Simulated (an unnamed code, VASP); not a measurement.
# Timings for ScSi2: r²SCAN

The system is a crystal of composition ScSi2. A relaxation of cell and atoms at the r²SCAN level (3 atoms, 14×14×8 k mesh) needed 72 s in the unnamed code, on 1 thread of an Arm Neoverse V1.

Starting cell: 3 atoms, space group P4/mmm, edges of 2.933, 2.933 and 6.118 Å, angles of 90°, 17.55 Å³ per atom. Relaxation of cell and atoms, run with the unnamed code. Settings: plane waves to 500 eV with PAW; a 14×14×8 k mesh; no spin polarisation. r²SCAN took 72 s on 1 thread of an Arm Neoverse V1. Result: relaxed volume 17.47 Å³/atom, no gap.

Starting cell: 3 atoms, space group P4/mmm, edges of 4.606, 4.606 and 2.853 Å, angles of 90°, 20.18 Å³ per atom. Relaxation of cell and atoms, run with VASP 6.6.1. Settings: plane waves to 600 eV with PAW (Sc_sv, Si); a 10×10×16 k mesh; no spin polarisation; PBE, with 1 MPI rank on an AMD EPYC 9R45 (Zen 5). Result: relaxed volume 18.62 Å³/atom, no gap.

The r²SCAN run was launched with `dft run input.yaml --threads 1 --pin off --max-ram 2560MiB --backend cpu --events-out ev --progress --plain --runs-dir out`.

Each time is the wall time of a single run on a host shared with other jobs, which makes it rough. The unnamed code was a development build of December 2026, and later builds may differ in speed. Results belong to these settings; their convergence is not shown here.
